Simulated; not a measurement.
# How long does r²SCAN take for C7H7NS?

C7H7NS (SMILES N=CC1C=CC=CC1=S) has 16 atoms, and is taken here as neutral and with spin multiplicity 1. A run at the r²SCAN-D4/def2-SVP level (165 basis functions) needed 6.6 s, on 2 threads of an Arm Neoverse V1.

Neighbour distances include: C–S 1.66 Å, C–N 1.24 Å, C–C 1.34 to 1.56 Å, N–H 1.03 Å. Single points, run with an electronic-structure code. Each run used 2 threads of an Arm Neoverse V1.

| Method | Basis | Energy (hartree) | HOMO–LUMO gap (eV) | Wall time | Notes |
| --- | --- | --- | --- | --- | --- |
| r²SCAN-D4 | def2-SVP (165 functions) | −723.26217 | 1.68 | 6.6 s | no search from other starts |
| HF | STO-3G (56 functions) | −712.68438 | – | 0.64 s |  |

No ratio is drawn from the two times, since the runs differ in settings.

The r²SCAN-D4/def2-SVP run was launched with `dft run input.yaml --threads 2 --pin off --max-ram 5220MiB --events-out events.jsonl --progress --plain --runs-dir runs`.

Times are wall-clock times, each measured once on a shared host, where other jobs can slow it. The program was a development build of December 2026, and later builds may differ in speed. Unless noted, its times include a search for a lower state from other starts. Results belong to these settings; their convergence is not shown here.
